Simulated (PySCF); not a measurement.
# Timings for C2H6O3S: PBE and PBE0

C2H6O3S (SMILES CCS(=O)(=O)O) has 12 atoms, and is taken here as neutral and with spin multiplicity 1. An NMR calculation at the PBE0/def2-TZVP level (228 basis functions) took 23 s in PySCF, on 1 thread of an Intel Xeon 6975P-C (Granite Rapids). Every run below took under a minute.

Neighbour distances include: S–O 1.45 to 1.63 Å, C–S 1.78 Å, C–C 1.51 Å, O–H 0.97 Å. NMR calculations, computed with PySCF 2.14.0 (with in-house routines). Settings: density fitting.
- PBE (pcSseg-1, 139 functions): 17 s on 1 thread of an Arm Neoverse V1; mean C shielding 146.7 ppm, mean H shielding 28.87 ppm, HOMO–LUMO gap 7.03 eV
- PBE0 (def2-TZVP, 228 functions; also field gradients): 23 s on 1 thread of an Intel Xeon 6975P-C (Granite Rapids); mean C shielding 155.3 ppm, mean H shielding 29.10 ppm, HOMO–LUMO gap 9.53 eV

No cost ratio is given, since the runs differ in hardware and settings.

Each time is the wall time of a single run on a host shared with other jobs, which makes it rough. The results hold for the settings shown, and need not be converged.
